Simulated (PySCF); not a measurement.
# C5H4F2 at 5 levels of theory: results, times and hardware

C5H4F2 (SMILES FC(F)C=C1C=C1) has 11 atoms, and is taken here as neutral and with spin multiplicity 1. An NMR calculation at the B3LYP/pcSseg-1 level (139 basis functions) needed 20 s in PySCF, on 1 thread of an Arm Neoverse N1. Every run below took under a minute.

Neighbour distances: C–F 1.36 Å, C–C 1.32 to 1.48 Å, C–H 1.09 to 1.11 Å. NMR calculations, computed with PySCF 2.14.0 (with in-house routines). Settings: pcSseg-1 (139 functions); density fitting. Hardware for each run: 1 thread of an Arm Neoverse N1.

| Method | Mean C shielding (ppm) | Mean H shielding (ppm) | HOMO–LUMO gap (eV) | Wall time |
| --- | --- | --- | --- | --- |
| LDA | 53.1 | 23.85 | 3.33 | 20 s |
| PBE | 58.2 | 24.33 | 3.38 | 24 s |
| B3LYP | 57.1 | 24.58 | 5.08 | 20 s |
| CAM-B3LYP | 58.5 | 24.49 | 8.03 | 25 s |
| PBE0 | 62.8 | 24.40 | 5.55 | 19 s |

With matching settings and hardware, PBE0 took about 0.79 times as long as PBE. A ratio under one can come from fewer iterations or a quieter host.

Each time is the wall time of a single run on a shared host, where other jobs can slow it. The results hold for the settings shown, and need not be converged.
